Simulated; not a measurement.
Ag4: results and run times by method

Ag4 has 4 atoms, and is taken here with a charge of +1 and with spin multiplicity 2. A run at the RPA@PBE/def2-TZVP level (160 basis functions) finished in 7.5 s, on 4 threads of an Arm Neoverse V2, building on an earlier run. Every run below took under ten seconds.

Neighbour distances: Ag–Ag 2.68 to 2.79 Å. Single points, run with an electronic-structure code. Settings: def2-TZVP (160 functions); unrestricted; no search from other starts; core potential; started from an earlier run. Hardware for each run: 4 threads of an Arm Neoverse V2.

Method      Energy (hartree)  Correlation energy (hartree)  Wall time  Notes
BLYP-D4     −587.69547        –                             4.1 s
PBE-D4      −587.86641        –                             3.3 s
r²SCAN-D4   −588.00564        –                             7.5 s
BHLYP-D4    −587.42991        –                             6.0 s
PBE0-D4     −587.78951        –                             5.0 s
r²SCANh-D4  −587.93999        –                             8.0 s
MP2         −586.23146        −1.89921                      3.5 s      no frozen orbitals
RPA@PBE     −586.70043        −2.45360                      7.5 s      no frozen orbitals

No ratio to PBE-D4 is drawn for the higher levels, because of a start from an earlier run.

The RPA@PBE run was launched with:
    dft run in.yaml --threads 4 --pin off --events-out ev --progress --plain --max-ram 3916MiB

Each time is the wall time of a single run on a shared host, where other jobs can slow it. The program was a development build of December 2026, and later builds may differ in speed. The results hold for the settings shown, and need not be converged.
